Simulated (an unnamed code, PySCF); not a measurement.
# Timings for C3H7B2F3: r²SCAN, CCSD(T) and more

C3H7B2F3 (SMILES BC(B)CC(F)(F)F) has 15 atoms, and is taken here as neutral and with spin multiplicity 1. A run at the CCSD(T)/def2-SVP level (147 basis functions) needed 47 s in the unnamed code, on 4 threads of an Arm Neoverse V1.

Neighbour distances include: C–F 1.34 to 1.35 Å, C–C 1.51 to 1.53 Å, B–C 1.56 Å, C–H 1.10 to 1.12 Å. Single points, computed with the unnamed code. Each run used 4 threads of an Arm Neoverse V1.
- MP2 (def2-TZVPP, 346 functions; 8 frozen orbitals): 9.3 s; energy −466.98408 hartree, correlation energy −1.44207 hartree
- CCSD(T) (def2-SVP, 147 functions; 8 frozen orbitals): 47 s; energy −466.20396 hartree, correlation energy −1.21673 hartree

No ratio is drawn from the two times, since the runs differ in settings.

Another geometry was used too. Neighbour distances include: C–F 1.33 to 1.34 Å, C–C 1.51 to 1.52 Å, B–C 1.55 to 1.56 Å, C–H 1.10 to 1.12 Å. TDDFT calculation with polarisability, computed with PySCF 2.14.0 (with in-house routines). Settings: def2-SVPD (225 functions); density fitting; continuum solvent, benzene; CAM-B3LYP (6 singlets). Result: lowest singlet excitation 5.56 eV, HOMO–LUMO gap 9.61 eV.

Another geometry was used too. Neighbour distances include: C–F 1.34 to 1.35 Å, C–C 1.51 to 1.54 Å, B–C 1.57 Å, C–H 1.09 to 1.10 Å. Single point, run with the unnamed code. Settings: def2-SVP (147 functions); no search from other starts. r²SCAN-D4 took 2.2 s on 4 threads of an Arm Neoverse V1. Result: energy −467.14236 hartree.

The CCSD(T)/def2-SVP run was launched with `dft run input.yaml --threads 4 --pin off --max-ram 7830MiB --events-out events.jsonl --progress --plain --runs-dir runs`.

Each time is the wall time of a single run on a host shared with other jobs, which makes it rough. The times of the unnamed code are those of a development build of December 2026. Unless noted, its times include a search for a lower state from other starts. Results belong to these settings; their convergence is not shown here.
